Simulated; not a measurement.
# How long does HSE06 take for Hf31InO63?

The system is a supercell of composition Hf31InO63 with a charge of +2 per cell. A run at the HSE06 level (95 atoms, 1×1×1 shifted k mesh) took 2.8 min, on one NVIDIA GB300 GPU and 8 threads of an Arm Neoverse V2.

Cell: 95 atoms, edges of 10.192, 10.353 and 10.541 Å, angles of 90°, 99.6° and 90°, 11.54 Å³ per atom. Single points with forces, populations and analysis of states, computed with an electronic-structure code. Settings: a 1×1×1 shifted k mesh; spin-polarised; symmetry off. Hardware for each run: one NVIDIA GB300 GPU and 8 threads of an Arm Neoverse V2.

| Method | Basis | Gap (eV) | Largest force (eV/Å) | Net moment (μB) | Wall time |
| --- | --- | --- | --- | --- | --- |
| r²SCAN | PAW, 500 eV | 0.08 | 0.166 | 0.99 | 17 s |
| HSE06 | PAW, 420 eV | 0.43 | 0.338 | 1.00 | 2.8 min |

No cost ratio is given, since the runs differ in settings. At one k point in this cell, the results of HSE06 may be off.

The HSE06 run was launched with `dft run in.yaml --threads 8 --pin off --max-ram 118750MiB --runs-dir r --events-out ev --progress --plain --backend cuda --devices 0,`.

Each time is the wall time of a single run on a shared host, where other jobs can slow it. Other jobs may have used the GPU too. The times of the program are those of a development build of December 2026. With spin, its times can include a search for a lower state. Gaps lie between the cell's highest filled and lowest empty level on the k mesh. The results hold for the settings shown, and need not be converged.
